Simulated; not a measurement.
What PBE0 and CCSD(T) cost for C3H3KO

C3H3KO has 8 atoms, and is taken here as neutral and with spin multiplicity 1. A run at the CCSD(T)/def2-SVP level (95 basis functions) took 12 s, on 2 threads of an Intel Xeon at 2.5 GHz (Skylake/Cascade Lake). Every run below took under a minute.

Neighbour distances include: K–O 2.42 Å, K–C 2.77 to 2.85 Å, C–O 1.28 Å, C–C 1.32 to 1.37 Å. Single points, computed with an electronic-structure code. Each one ran with 2 threads of an Intel Xeon at 2.5 GHz (Skylake/Cascade Lake).

Method   Basis                       Energy (hartree)  Correlation energy (hartree)  HOMO–LUMO gap (eV)  Dipole (D)  Wall time  Notes
PBE0     def2-TZVPD (214 functions)  −790.92153        –                             3.75                7.48        14 s       also forces
MP2      def2-TZVPP (199 functions)  −790.27916        −0.87964                      –                   –           9.0 s      9 frozen orbitals
CCSD(T)  def2-SVP (95 functions)     −789.78359        −0.68181                      –                   –           12 s       9 frozen orbitals

No ratio to PBE0/def2-TZVPD is drawn for MP2/def2-TZVPP or CCSD(T)/def2-SVP, since the runs differ in settings.

The CCSD(T)/def2-SVP run was launched with:
    dft run input.yaml --threads 2 --pin off --max-ram 4350MiB --events-out events.jsonl --progress --plain --runs-dir runs

Times are wall-clock times, each measured once on a host shared with other jobs, which makes it rough. The program was a development build of December 2026, and later builds may differ in speed. Unless noted, its times include a search for a lower state from other starts. The results hold for the settings shown, and need not be converged.
